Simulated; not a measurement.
# How long does r²SCAN take for ZnB2NH3?

ZnB2NH3 has 7 atoms, and is taken here as neutral and with spin multiplicity 1. A run at the r²SCAN-D4/def2-SVP level (88 basis functions) finished in 2.0 s, on 2 threads of an Intel Xeon at 2.5 GHz (Skylake/Cascade Lake). Every run below took under ten seconds.

Neighbour distances include: Zn–B 1.99 Å, B–N 1.25 Å, Zn–H 1.63 Å, N–H 1.00 Å. No bond of normal length joins BNH2 and ZnBH, which come within 2.52 Å. Single points, run with an electronic-structure code. Hardware for each run: 2 threads of an Intel Xeon at 2.5 GHz (Skylake/Cascade Lake).

| Method | Basis | Energy (hartree) | HOMO–LUMO gap (eV) | Wall time | Notes |
| --- | --- | --- | --- | --- | --- |
| r²SCAN-D4 | def2-SVP (88 functions) | −1885.01351 | 0.86 | 2.0 s | no search from other starts |
| HF | STO-3G (36 functions) | −1861.25238 | – | 3.6 s |  |

No cost ratio is given, since the runs differ in settings.

The r²SCAN-D4/def2-SVP run was launched with `dft run input.yaml --threads 2 --pin off --max-ram 4350MiB --events-out events.jsonl --progress --plain --runs-dir runs`.

Times are wall-clock times, each measured once on a host shared with other jobs, which makes it rough. The program was a development build of December 2026, and later builds may differ in speed. Unless noted, its times include a search for a lower state from other starts. The results hold for the settings shown, and need not be converged.
